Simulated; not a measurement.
Timings for C2H7NSSi: PBE, CCSD(T) and more

C2H7NSSi (SMILES C[SiH2]NC=S) has 12 atoms, and is taken here as neutral and with spin multiplicity 1. A run at the CCSD(T)/def2-TZVPP level (275 basis functions) needed 3.2 min, on 4 threads of an Arm Neoverse V2. Every run below took under five minutes.

Neighbour distances include: C–S 1.63 Å, Si–N 1.78 Å, Si–C 1.86 Å, C–N 1.34 Å. Single points, run with an electronic-structure code. Hardware for each run: 4 threads of an Arm Neoverse V2.

Method     Basis                       Energy (hartree)  Correlation energy (hartree)  HOMO–LUMO gap (eV)  Dipole (D)  Wall time  Notes
PBE-D4     def2-TZVPP (275 functions)  −822.48173        –                             3.07                3.25        2.7 s      also forces
r²SCAN-D4  def2-TZVPP (275 functions)  −822.84011        –                             3.43                3.41        5.5 s      also forces
PBE0-D4    def2-TZVPP (275 functions)  −822.55435        –                             5.14                –           3.5 s
ωB97M-V    def2-TZVPP (275 functions)  −822.86046        –                             9.40                3.39        13 s       also forces
ωB97X-V    def2-TZVPP (275 functions)  −822.82100        –                             9.62                –           9.0 s
B2PLYP     def2-TZVPP (275 functions)  −822.60408        –                             –                   –           6.5 s      13 frozen orbitals
MP2        def2-QZVPP (521 functions)  −821.76233        −0.90343                      –                   –           26 s       13 frozen orbitals
CCSD(T)    def2-TZVPP (275 functions)  −821.76681        −0.93462                      –                   –           3.2 min    13 frozen orbitals

With matching settings and hardware, r²SCAN-D4/def2-TZVPP took about 2.0 times as long as PBE-D4/def2-TZVPP, and ωB97M-V/def2-TZVPP about 4.6 times. No ratio to PBE-D4/def2-TZVPP is drawn for the other higher levels, since the runs differ in settings.

The CCSD(T)/def2-TZVPP run was launched with:
    dft run in.yaml --threads 4 --pin off --events-out ev --progress --plain --max-ram 10444MiB

Each time is the wall time of a single run on a shared host, where other jobs can slow it. The times of the program are those of a development build of December 2026. Unless noted, its times include a search for a lower state from other starts. The results hold for the settings shown, and need not be converged.
